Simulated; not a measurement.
# How long does CCSD(T) take for Cu3O3?

Cu3O3 has 6 atoms, and is taken here as neutral and with spin multiplicity 2. A run at the CCSD(T)/def2-SVP level (135 basis functions) took 1.7 min, on 4 threads of an Intel Xeon 6975P-C (Granite Rapids), building on an earlier run. Every run below took under five minutes.

Neighbour distances: Cu–Cu 2.47 to 2.63 Å, Cu–O 1.80 to 1.87 Å. Single points, computed with an electronic-structure code. Settings: def2-TZVP (228 functions); unrestricted; no search from other starts; started from an earlier run. Each run used 4 threads of an Intel Xeon 6975P-C (Granite Rapids).

| Method | Energy (hartree) | Correlation energy (hartree) | Dipole (D) | Wall time | Notes |
| --- | --- | --- | --- | --- | --- |
| PBE-D4 | −5146.40674 | – | 0.38 | 6.5 s | also forces |
| r²SCAN-D4 | −5147.20639 | – | – | 13 s |  |
| PBE0-D4 | −5146.31795 | – | – | 14 s |  |
| r²SCANh-D4 | −5147.09861 | – | – | 18 s |  |
| ωB97M-V | −5146.95293 | – | – | 31 s |  |
| B2PLYP | −5146.23909 | – | – | 20 s | 30 frozen orbitals |
| MP2 | −5143.36047 | −1.93570 | – | 14 s | 30 frozen orbitals |
| RPA@PBE | −5143.88927 | −2.86834 | – | 11 s | 30 frozen orbitals |

No ratio to PBE-D4 is drawn for the higher levels, since the runs differ in settings. ⟨S²⟩ of the unrestricted determinant reaches 1.78, against 0.75 for a pure spin state.

Another geometry was used too. Neighbour distances: Cu–Cu 2.73 to 2.76 Å, Cu–O 1.76 to 1.80 Å. Single points, run with an electronic-structure code. Settings: unrestricted; no search from other starts; started from an earlier run. Each one ran with 4 threads of an Intel Xeon 6975P-C (Granite Rapids).

| Method | Basis | Energy (hartree) | Correlation energy (hartree) | Dipole (D) | Wall time | Notes |
| --- | --- | --- | --- | --- | --- | --- |
| PBE-D4 | def2-TZVP (228 functions) | −5146.40004 | – | 0.73 | 11 s | also forces |
| CCSD(T) | def2-SVP (135 functions) | −5141.85079 | −1.35816 | – | 1.7 min | 30 frozen orbitals |

No ratio is drawn from the two times, since the runs differ in settings. ⟨S²⟩ of the unrestricted determinant reaches 1.76, against 0.75 for a pure spin state. The T1 diagnostic reaches 0.072, so coupled cluster is less dependable here than usual.

The CCSD(T)/def2-SVP run was launched with `dft run in.yaml --threads 4 --pin off --events-out ev --progress --plain --max-ram 4787MiB`.

Times are wall-clock times, each measured once on a shared host, where other jobs can slow it. The times of the program are those of a development build of December 2026. Results belong to these settings; their convergence is not shown here.
